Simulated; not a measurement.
CH7NSi2 at 3 levels of theory: results, times and hardware

CH7NSi2 (SMILES C[SiH]=N[SiH3]) has 11 atoms, and is taken here as neutral and with spin multiplicity 1. A run at the CCSD(T)/def2-SVP level (99 basis functions) needed 6.3 s, on 2 threads of an Intel Xeon Platinum 8375C (Ice Lake). Every run below took under ten seconds.

Neighbour distances: Si–N 1.59 to 1.71 Å, Si–C 1.87 Å, Si–H 1.49 to 1.50 Å, C–H 1.10 Å. Single points, computed with an electronic-structure code. Hardware for each run: 2 threads of an Intel Xeon Platinum 8375C (Ice Lake).

Method   Basis                       Energy (hartree)  Correlation energy (hartree)  Wall time  Notes
MP2      def2-TZVPP (244 functions)  −674.95315        −0.62543                      6.9 s      12 frozen orbitals
CCSD(T)  def2-SVP (99 functions)     −674.57749        −0.57371                      6.3 s      12 frozen orbitals

No ratio is drawn from the two times, since the runs differ in settings.

Another geometry was used too. Neighbour distances: Si–N 1.61 to 1.72 Å, Si–C 1.90 Å, Si–H 1.46 to 1.47 Å, C–H 1.09 Å. Single point, computed with an electronic-structure code. Settings: def2-SVP (99 functions); no search from other starts. r²SCAN-D4 took 2.2 s on 2 threads of an Intel Xeon Platinum 8375C (Ice Lake). Result: energy −675.68295 hartree.

The CCSD(T)/def2-SVP run was launched with:
    dft run input.yaml --threads 2 --pin off --max-ram 4350MiB --events-out events.jsonl --progress --plain --runs-dir runs

Each time is the wall time of a single run on a shared host, where other jobs can slow it. The program was a development build of December 2026, and later builds may differ in speed. Unless noted, its times include a search for a lower state from other starts. The results hold for the settings shown, and need not be converged.
